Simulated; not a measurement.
# VTe4 at 8 levels of theory: results, times and hardware

VTe4 has 5 atoms, and is taken here as neutral and with spin multiplicity 2. A run at the RPA@PBE/def2-TZVP level (245 basis functions) finished in 22 s, on 4 threads of an Arm Neoverse V2, building on an earlier run. Every run below took under a minute.

Neighbour distances: Te–Te 2.80 Å, V–Te 2.40 to 2.83 Å. Single points, run with an electronic-structure code. Settings: def2-TZVP (245 functions); unrestricted; no search from other starts; core potential; started from an earlier run. Each run used 4 threads of an Arm Neoverse V2.

| Method | Energy (hartree) | Correlation energy (hartree) | Dipole (D) | Wall time | Notes |
| --- | --- | --- | --- | --- | --- |
| PBE-D4 | −2016.06119 | – | 2.20 | 9.0 s | also forces |
| r²SCAN-D4 | −2016.67563 | – | – | 20 s |  |
| HF | −2011.02457 | – | – | 32 s |  |
| BHLYP-D4 | −2015.97720 | – | – | 46 s |  |
| PBE0-D4 | −2016.10359 | – | – | 29 s |  |
| r²SCAN0-D4 | −2016.50529 | – | – | 47 s |  |
| MP2 | −2013.18698 | −2.16241 | – | 39 s | 21 frozen orbitals |
| RPA@PBE | −2013.80485 | −3.00090 | – | 22 s | 21 frozen orbitals |

No ratio to PBE-D4 is drawn for the higher levels, since the runs differ in settings. ⟨S²⟩ of the unrestricted determinant reaches 2.57, against 0.75 for a pure spin state.

The RPA@PBE run was launched with `dft run in.yaml --threads 4 --pin off --events-out ev --progress --plain --max-ram 4787MiB`.

Each time is the wall time of a single run on a shared host, where other jobs can slow it. The program was a development build of December 2026, and later builds may differ in speed. Results belong to these settings; their convergence is not shown here.
